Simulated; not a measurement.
# C4H4O3: results and run times by method

C4H4O3 (SMILES Cc1coc(=O)o1) has 11 atoms, and is taken here as neutral and with spin multiplicity 3, which need not be its ground state. A run at the PBE0/def2-SVPD level (181 basis functions) took 7.5 s, on 2 threads of an Intel Xeon at 2.7 GHz. Every run below took under ten seconds.

Neighbour distances: C–O 1.19 to 1.39 Å, C–C 1.34 to 1.48 Å, C–H 1.09 to 1.10 Å. Single point, run with an electronic-structure code. Settings: def2-SVPD (181 functions); unrestricted. PBE0 took 7.5 s on 2 threads of an Intel Xeon at 2.7 GHz. Result: energy −379.67436 hartree.

Another geometry was used too. Neighbour distances: C–O 1.19 to 1.38 Å, C–C 1.34 to 1.48 Å, C–H 1.07 to 1.09 Å. Single point, run with an electronic-structure code. Settings: def2-SVP (118 functions); unrestricted; no search from other starts. r²SCAN-D4 took 4.8 s on 2 threads of an Intel Xeon at 2.7 GHz. Result: energy −379.86759 hartree.

The PBE0/def2-SVPD run was launched with `dft run input.yaml --threads 2 --pin off --max-ram 4350MiB --events-out events.jsonl --progress --plain --runs-dir runs`.

Each time is the wall time of a single run on a host shared with other jobs, which makes it rough. The program was a development build of December 2026, and later builds may differ in speed. Unless noted, its times include a search for a lower state from other starts. Results belong to these settings; their convergence is not shown here.
